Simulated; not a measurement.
# LaHf15O31: results and run times by method

The system is a supercell of composition LaHf15O31 with a charge of +2 per cell. A run at the HSE06 level (47 atoms, 1×1×1 shifted k mesh) took 51 s, on one NVIDIA H100 GPU and 4 threads of an AMD EPYC 7R13 (Zen 3). Every run below took under a minute.

Cell: 47 atoms, edges of 10.192, 10.353 and 5.271 Å, angles of 90°, 99.6° and 90°, 11.67 Å³ per atom. Single points with forces, populations and analysis of states, run with an electronic-structure code. Settings: a 1×1×1 shifted k mesh; spin-polarised; symmetry off. Hardware for each run: one NVIDIA H100 GPU and 4 threads of an AMD EPYC 7R13 (Zen 3).
- r²SCAN (plane waves to 500 eV with PAW): 13 s; gap 0.42 eV, largest force 0.367 eV/Å, net moment 1.00 μB
- HSE06 (plane waves to 420 eV with PAW): 51 s; gap 1.28 eV, largest force 0.896 eV/Å, net moment 1.00 μB

No cost ratio is given, since the runs differ in settings. At one k point in this cell, the results of HSE06 may be off.

The HSE06 run was launched with `dft run in.yaml --threads 4 --pin off --max-ram 42750MiB --runs-dir r --events-out ev --progress --plain --backend cuda --devices 0, --max-vram 37GiB`.

Times are wall-clock times, each measured once on a shared host, where other jobs can slow it. Other jobs may have used the GPU too. The times of the program are those of a development build of December 2026. With spin, its times can include a search for a lower state. Gaps lie between the cell's highest filled and lowest empty level on the k mesh. The 1×1×1 mesh is coarse, and a denser one would cost more. Results belong to these settings; their convergence is not shown here.
